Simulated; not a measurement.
# What r²SCAN and CCSD(T) cost for C5H7NSi

C5H7NSi (SMILES N#CC1=CC[SiH2]C1) has 14 atoms, and is taken here as neutral and with spin multiplicity 1. A run at the CCSD(T)/def2-SVP level (137 basis functions) needed 20 s, on 4 threads of an Arm Neoverse V2.

Neighbour distances include: Si–C 1.91 Å, C–N 1.16 Å, C–C 1.35 to 1.52 Å, Si–H 1.49 Å. Single points, run with an electronic-structure code. Each one ran with 4 threads of an Arm Neoverse V2.
- MP2 (def2-TZVPP, 326 functions; 11 frozen orbitals): 8.7 s; energy −537.98837 hartree, correlation energy −1.10697 hartree
- CCSD(T) (def2-SVP, 137 functions; 11 frozen orbitals): 20 s; energy −537.50754 hartree, correlation energy −1.00493 hartree

No ratio is drawn from the two times, since the runs differ in settings.

Another geometry was used too. Neighbour distances include: Si–C 1.91 Å, C–N 1.15 Å, C–C 1.33 to 1.51 Å, Si–H 1.46 Å. Single point, run with an electronic-structure code. Settings: def2-SVP (137 functions); no search from other starts. r²SCAN-D4 took 1.6 s on 4 threads of an Arm Neoverse V2. Result: energy −538.50907 hartree.

The CCSD(T)/def2-SVP run was launched with `dft run input.yaml --threads 4 --pin off --max-ram 7830MiB --events-out events.jsonl --progress --plain --runs-dir runs`.

Times are wall-clock times, each measured once on a shared host, where other jobs can slow it. The times of the program are those of a development build of December 2026. Unless noted, its times include a search for a lower state from other starts. The results hold for the settings shown, and need not be converged.
